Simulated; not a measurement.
# How long does MP2 take for CH2FNaOSi?

CH2FNaOSi has 7 atoms, and is taken here as neutral and with spin multiplicity 1. A run at the MP2/def2-TZVPP level (195 basis functions) finished in 5.4 s, on 1 thread of an Intel Xeon Platinum 8488C (Sapphire Rapids). Every run below took under ten seconds.

Neighbour distances include: Na–Si 2.79 Å, Si–F 1.69 Å, Si–O 1.58 Å, Si–C 1.70 Å. Single points, run with an electronic-structure code. Each run used 1 thread of an Intel Xeon Platinum 8488C (Sapphire Rapids).
- PBE0 (def2-TZVPD, 213 functions; also forces): 9.3 s; energy −665.92440 hartree, HOMO–LUMO gap 3.57 eV, dipole 8.44 D
- MP2 (def2-TZVPP, 195 functions; 9 frozen orbitals): 5.4 s; energy −665.26793 hartree, correlation energy −0.94444 hartree
- CCSD(T) (def2-SVP, 85 functions; 9 frozen orbitals): 5.7 s; energy −664.52760 hartree, correlation energy −0.64212 hartree

No ratio to PBE0/def2-TZVPD is drawn for MP2/def2-TZVPP or CCSD(T)/def2-SVP, since the runs differ in settings.

Another geometry was used too. Neighbour distances include: Na–Si 2.69 Å, Si–F 1.73 Å, Si–O 1.54 Å, Si–C 1.78 Å. Single point, run with an electronic-structure code. Settings: def2-SVP (85 functions); no search from other starts. r²SCAN-D4 took 1.7 s on 1 thread of an Intel Xeon Platinum 8488C (Sapphire Rapids). Result: energy −665.77189 hartree.

The MP2/def2-TZVPP run was launched with `dft run input.yaml --threads 1 --pin off --max-ram 2610MiB --events-out events.jsonl --progress --plain --runs-dir runs`.

Each time is the wall time of a single run on a host shared with other jobs, which makes it rough. The times of the program are those of a development build of December 2026. Unless noted, its times include a search for a lower state from other starts. The results hold for the settings shown, and need not be converged.
